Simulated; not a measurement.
# Timings for Zn2BSiH5: PBE, CCSD(T) and more

Zn2BSiH5 has 9 atoms, and is taken here with a charge of +1 and with spin multiplicity 2. A run at the CCSD(T)/def2-TZVPP level (271 basis functions) finished in 15 s, on one NVIDIA H100 GPU and 2 threads of an AMD EPYC 7R13 (Zen 3). Every run below took under a minute.

Neighbour distances include: Zn–Si 2.37 to 2.38 Å, Zn–B 2.09 Å, Zn–H 1.56 Å, Si–H 1.50 Å. Single points, computed with an electronic-structure code. Settings: unrestricted. Hardware for each run: one NVIDIA H100 GPU and 2 threads of an AMD EPYC 7R13 (Zen 3).

| Method | Basis | Energy (hartree) | Correlation energy (hartree) | Wall time | Notes |
| --- | --- | --- | --- | --- | --- |
| PBE-D4 | def2-TZVPP (271 functions) | −3875.07252 | – | 3.8 s |  |
| r²SCAN-D4 | def2-TZVPP (271 functions) | −3875.72405 | – | 3.9 s |  |
| B3LYP-D4 | def2-TZVPP (271 functions) | −3875.94333 | – | 2.3 s |  |
| PBE0-D4 | def2-TZVPP (271 functions) | −3875.14025 | – | 2.8 s |  |
| ωB97M-V | def2-TZVPP (271 functions) | −3875.54281 | – | 4.5 s |  |
| B2PLYP | def2-TZVPP (271 functions) | −3875.07840 | – | 3.2 s | 24 frozen orbitals |
| MP2 | def2-QZVPP (477 functions) | −3873.19948 | −1.29418 | 5.5 s | 24 frozen orbitals |
| CCSD(T) | def2-TZVPP (271 functions) | −3873.01529 | −1.20264 | 15 s | 24 frozen orbitals |

No ratio to PBE-D4/def2-TZVPP is drawn for the higher levels, because of different settings or searches for a lower state.

The CCSD(T)/def2-TZVPP run was launched with `dft run in.yaml --threads 2 --pin off --events-out ev --progress --plain --max-ram 31744MiB --backend cuda --devices 0, --max-vram 18GiB`.

Each time is the wall time of a single run on a host shared with other jobs, which makes it rough. Other jobs may have used the GPU too. The times of the program are those of a development build of December 2026. Unless noted, its times include a search for a lower state from other starts. The results hold for the settings shown, and need not be converged.
